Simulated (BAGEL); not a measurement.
# AlHOBrCl at 3 levels of theory: results, times and hardware

AlHOBrCl (SMILES [OH][Al]([Cl])[Br]) has 5 atoms, and is taken here as neutral and with spin multiplicity 1. A run at the B3LYP/def2-SVP level (87 basis functions) needed 39 s in BAGEL, on 1 thread of an Arm Neoverse V1. Every run below took under a minute.

Neighbour distances: Al–Br 2.24 Å, Al–Cl 2.07 Å, Al–O 1.68 Å, O–H 0.96 Å. Single points, computed with BAGEL 1.2.2. Settings: def2-SVP (87 functions); density fitting with qzvpp-jkfit.

| Method | Energy (hartree) | HOMO–LUMO gap (eV) | Dipole (D) | Wall time | Hardware |
| --- | --- | --- | --- | --- | --- |
| HF | −3348.89197 | 13.92 | 1.91 | 3.6 s | 1 thread, Intel Xeon Platinum 8488C (Sapphire Rapids) |
| B3LYP | −3352.27242 | 7.26 | 1.80 | 39 s | 1 thread, Arm Neoverse V1 |
| PBE0 | −3351.57205 | 7.84 | 1.84 | 15 s | 1 thread, Intel Xeon Platinum 8488C (Sapphire Rapids) |

With matching settings and hardware, PBE0 took about 4.2 times as long as HF. No ratio to HF is drawn for B3LYP, since the runs differ in hardware.

The B3LYP run was launched with `BAGEL_NUM_THREADS=1 BAGEL input.json > input.out`.

Times are wall-clock times, each measured once on a shared host, where other jobs can slow it. Results belong to these settings; their convergence is not shown here.
